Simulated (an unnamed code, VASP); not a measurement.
# MoZn3 at 2 levels of theory: results, times and hardware

The system is a crystal of composition MoZn3. A relaxation of cell and atoms at the r²SCAN level (4 atoms, 12×12×12 k mesh) needed 64 s in the unnamed code, on 1 thread of an Intel Xeon at 2.7 GHz.

Starting cell: 4 atoms, space group Pm-3m, edges of 3.852 Å, angles of 90°, 14.29 Å³ per atom. Relaxation of cell and atoms, run with the unnamed code. Settings: plane waves to 500 eV with PAW; a 12×12×12 k mesh; no spin polarisation. r²SCAN took 64 s on 1 thread of an Intel Xeon at 2.7 GHz. Result: relaxed volume 14.00 Å³/atom, no gap.

Starting cell: 8 atoms, edges of 3.811, 3.794 and 7.623 Å, angles of 90.1°, 88.9° and 89.7°, 13.77 Å³ per atom. Relaxation of cell and atoms, run with VASP 6.6.1. Settings: plane waves to 500 eV with PAW (Mo_sv, Zn); a 6×6×4 k mesh; no spin polarisation; PBE with 1 MPI rank on an Intel Xeon. Result: relaxed volume 14.47 Å³/atom, no gap.

The r²SCAN run was launched with `dft run input.yaml --threads 1 --pin off --max-ram 2560MiB --backend cpu --events-out ev --progress --plain --runs-dir out`.

Each time is the wall time of a single run on a host shared with other jobs, which makes it rough. The unnamed code was a development build of December 2026, and later builds may differ in speed. The results hold for the settings shown, and need not be converged.
